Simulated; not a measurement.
# CH6BFGeSi at 11 levels of theory: results, times and hardware

CH6BFGeSi (SMILES [CH3][GeH]1[SiH2][B]1F) has 11 atoms, and is taken here as neutral and with spin multiplicity 1. A run at the CCSD(T)/def2-TZVPP level (267 basis functions) finished in 4.6 min, on 4 threads of an Arm Neoverse V1. Every run below took under five minutes.

Neighbour distances include: Ge–Si 2.49 Å, Ge–C 1.95 Å, B–Ge 2.05 Å, B–Si 1.95 Å. Single points, run with an electronic-structure code. Each one ran with 4 threads of an Arm Neoverse V1.

| Method | Basis | Energy (hartree) | Correlation energy (hartree) | HOMO–LUMO gap (eV) | Dipole (D) | Wall time | Notes |
| --- | --- | --- | --- | --- | --- | --- | --- |
| LDA | def2-TZVPP (267 functions) | −2527.34616 | – | 2.87 | – | 1.6 s |  |
| BLYP-D4 | def2-TZVPP (267 functions) | −2532.99625 | – | 2.98 | – | 2.9 s |  |
| B97M-V | def2-TZVPP (267 functions) | −2532.49234 | – | 3.32 | – | 12 s |  |
| r²SCAN-D4 | def2-TZVPP (267 functions) | −2532.85784 | – | 3.28 | 1.68 | 6.5 s | also forces |
| HSE06-D4 | def2-TZVPP (267 functions) | −2532.40088 | – | 3.97 | – | 4.5 s |  |
| PBE0-D4 | def2-TZVPP (267 functions) | −2532.41576 | – | 4.73 | – | 4.1 s |  |
| r²SCAN0-D4 | def2-TZVPP (267 functions) | −2532.81475 | – | 4.94 | – | 6.5 s |  |
| B2PLYP | def2-TZVPP (267 functions) | −2532.36048 | – | – | – | 8.0 s | 17 frozen orbitals |
| MP2 | def2-QZVPP (510 functions) | −2531.11075 | −1.21685 | – | – | 32 s | 17 frozen orbitals |
| RPA@PBE | def2-TZVPP (267 functions) | −2531.24229 | −1.48434 | – | – | 7.0 s | 17 frozen orbitals |
| CCSD(T) | def2-TZVPP (267 functions) | −2530.81712 | −0.98063 | – | – | 4.6 min | 17 frozen orbitals |

With matching settings and hardware, B2PLYP/def2-TZVPP took about 5.0 times as long as LDA/def2-TZVPP, RPA@PBE/def2-TZVPP about 4.4 times and CCSD(T)/def2-TZVPP about 170 times. No ratio to LDA/def2-TZVPP is drawn for r²SCAN-D4/def2-TZVPP or MP2/def2-QZVPP, since the runs differ in settings.

The CCSD(T)/def2-TZVPP run was launched with `dft run in.yaml --threads 4 --pin off --events-out ev --progress --plain --max-ram 10444MiB`.

Times are wall-clock times, each measured once on a host shared with other jobs, which makes it rough. The times of the program are those of a development build of December 2026. Unless noted, its times include a search for a lower state from other starts. Results belong to these settings; their convergence is not shown here.
